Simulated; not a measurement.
# C2H5AlO: results and run times by method

C2H5AlO has 9 atoms, and is taken here as neutral and with spin multiplicity 1. A run at the CCSD(T)/def2-TZVPP level (205 basis functions) finished in 53 s, on 2 threads of an Arm Neoverse V2.

Neighbour distances include: Al–O 2.04 Å, Al–C 2.02 Å, C–O 1.50 Å, C–C 1.50 Å. Single points, run with an electronic-structure code. Settings: def2-TZVPP (205 functions). Each run used 2 threads of an Arm Neoverse V2.

| Method | Energy (hartree) | Correlation energy (hartree) | HOMO–LUMO gap (eV) | Wall time | Notes |
| --- | --- | --- | --- | --- | --- |
| PBE-D4 | −396.58125 | – | – | 2.0 s |  |
| r²SCAN-D4 | −396.78257 | – | – | 3.8 s |  |
| B3LYP-D4 | −396.93834 | – | – | 2.4 s |  |
| PBE0-D4 | −396.61205 | – | 4.24 | 2.4 s |  |
| ωB97M-V | −396.82097 | – | – | 8.0 s |  |
| CCSD(T) | −396.15995 | −0.71075 | – | 53 s | 8 frozen orbitals |

On like hardware and at like settings, r²SCAN-D4 took about 1.9 times as long as PBE-D4, ωB97M-V about 3.9 times and CCSD(T) about 26 times.

The CCSD(T) run was launched with `dft run in.yaml --threads 2 --pin off --events-out ev --progress --plain --max-ram 4352MiB`.

Each time is the wall time of a single run on a host shared with other jobs, which makes it rough. The program was a development build of December 2026, and later builds may differ in speed. Unless noted, its times include a search for a lower state from other starts. Results belong to these settings; their convergence is not shown here.
